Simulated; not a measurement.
# Timings for MgHfPd2: PBE and r²SCAN

The system is a crystal of composition MgHfPd2. A relaxation of cell and atoms at the r²SCAN level (4 atoms, 12×12×12 k mesh) needed 86 s, on 1 thread of an Intel Xeon Platinum 8488C (Sapphire Rapids).

Starting cell: 4 atoms, space group Fm-3m, edges of 4.621 Å, angles of 60°, 17.44 Å³ per atom. Relaxations of cell and atoms, run with an electronic-structure code. Settings: a 12×12×12 k mesh; no spin polarisation.
- PBE (plane waves to 420 eV with PAW): 33 s on 1 thread of an Intel Xeon 6975P-C (Granite Rapids); relaxed volume 17.38 Å³/atom, no gap
- r²SCAN (plane waves to 500 eV with PAW): 86 s on 1 thread of an Intel Xeon Platinum 8488C (Sapphire Rapids); relaxed volume 16.98 Å³/atom, no gap

No cost ratio is given, since the runs differ in hardware and settings.

The r²SCAN run was launched with `dft run input.yaml --threads 1 --pin off --max-ram 2560MiB --backend cpu --events-out ev --progress --plain --runs-dir out`.

Each time is the wall time of a single run on a shared host, where other jobs can slow it. The program was a development build of December 2026, and later builds may differ in speed. Results belong to these settings; their convergence is not shown here.
